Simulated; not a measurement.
# Timings for TiH2O: PBE, SC-NEVPT2 and more

TiH2O has 4 atoms, and is taken here with a charge of +1 and with spin multiplicity 8, which need not be its ground state. A run at the SC-NEVPT2(11,9)/STO-3G level (25 basis functions) took 2.7 s, on 1 thread of an Arm Neoverse V2. Every run below took under five minutes.

Neighbour distances: Ti–O 2.23 Å, Ti–H 2.32 Å, O–H 0.98 Å. Single points, run with an electronic-structure code. Hardware for each run: 1 thread of an Arm Neoverse V2.

| Method | Basis | Energy (hartree) | Correlation energy (hartree) | Wall time | Notes |
| --- | --- | --- | --- | --- | --- |
| LDA | def2-SVP (55 functions) | −922.24541 | – | 12 s | unrestricted |
| PBE | def2-SVP (55 functions) | −924.58219 | – | 41 s | unrestricted |
| B97M-V | def2-SVP (55 functions) | −924.66147 | – | 2.2 min | unrestricted |
| r²SCAN | def2-SVP (55 functions) | −924.83617 | – | 51 s | unrestricted; also forces |
| HF | def2-SVP (55 functions) | −923.62874 | – | 6.0 s | unrestricted |
| B3LYP | def2-SVP (55 functions) | −924.90899 | – | 23 s | unrestricted |
| PBE0 | def2-SVP (55 functions) | −924.62262 | – | 32 s | unrestricted; also forces |
| ωB97M-V | def2-SVP (55 functions) | −924.79804 | – | 1.9 min | unrestricted; also forces |
| B2PLYP | def2-SVP (55 functions) | −924.57152 | – | 25 s | 10 frozen orbitals; unrestricted |
| RPA@PBE | def2-SVP (55 functions) | −923.92974 | −0.33132 | 30 s | 10 frozen orbitals; unrestricted |
| SC-NEVPT2(11,9) | STO-3G (25 functions) | −913.96440 | – | 2.7 s | frozen core; restricted open-shell; also forces |

No ratio to PBE/def2-SVP is drawn for the higher levels, because of different settings or searches for a lower state.

The SC-NEVPT2(11,9)/STO-3G run was launched with `dft run in.yaml --threads 1 --pin off --events-out ev --progress --plain --max-ram 2393MiB`.

Times are wall-clock times, each measured once on a host shared with other jobs, which makes it rough. The times of the program are those of a development build of December 2026. Unless noted, its times include a search for a lower state from other starts. The results hold for the settings shown, and need not be converged.
